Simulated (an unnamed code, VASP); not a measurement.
SeI2: results and run times by method

The system is a crystal of composition SeI2. A run at the HSE06 level (6 atoms, 2×2×4 k mesh) finished in 2.0 min in the unnamed code, on 4 threads of an Intel Xeon at 2.5 GHz (Skylake/Cascade Lake).

Cell: 6 atoms, space group P4_2/mnm, edges of 7.981, 7.981 and 3.887 Å, angles of 90°, 41.27 Å³ per atom. Single points with forces and stress, run with the unnamed code. Settings: no spin polarisation.

Method  Basis        k mesh  Gap (eV)  Pressure (GPa)  Largest force (eV/Å)  Wall time  Hardware                                                 Notes
PBE     PAW, 420 eV  2×2×4   0.92      1.2             0.096                 6.1 s      4 threads, Intel Xeon at 2.5 GHz (Skylake/Cascade Lake)  also fields on a grid
r²SCAN  PAW, 500 eV  4×4×6   1.02      0.7             0.017                 27 s       2 threads, Arm Neoverse V2                               also bands on a path
HSE06   PAW, 420 eV  2×2×4   1.77      0.1             0.275                 2.0 min    4 threads, Intel Xeon at 2.5 GHz (Skylake/Cascade Lake)  also fields on a grid
PBE0    PAW, 420 eV  2×2×4   2.45      0.1             0.298                 71 s       4 threads, Intel Xeon 6975P-C (Granite Rapids)           also bands on a path and fields on a grid

On like hardware and at like settings, HSE06 took about 20 times as long as PBE. No ratio to PBE is drawn for r²SCAN or PBE0, since the runs differ in hardware and settings. From PBE to HSE06 the gap goes from 0.92 to 1.77 eV.

Starting cell: 6 atoms, space group P4_2/mnm, edges of 7.947, 7.947 and 3.861 Å, angles of 90°, 40.63 Å³ per atom. Relaxation of cell and atoms, run with VASP 6.6.1. Settings: plane waves to 550 eV with PAW (I, Se); a 4×4×6 k mesh; no spin polarisation; r²SCAN+rVV10. Result: relaxed volume 41.57 Å³/atom, gap 1.01 eV.

The HSE06 run was launched with:
    dft run input.yaml --threads 4 --pin off --max-ram 4608MiB --backend cpu --events-out ev --progress --plain --runs-dir out

Times are wall-clock times, each measured once on a shared host, where other jobs can slow it. The unnamed code was a development build of December 2026, and later builds may differ in speed. Gaps are read on the k mesh, which can miss the band edges. Results belong to these settings; their convergence is not shown here.
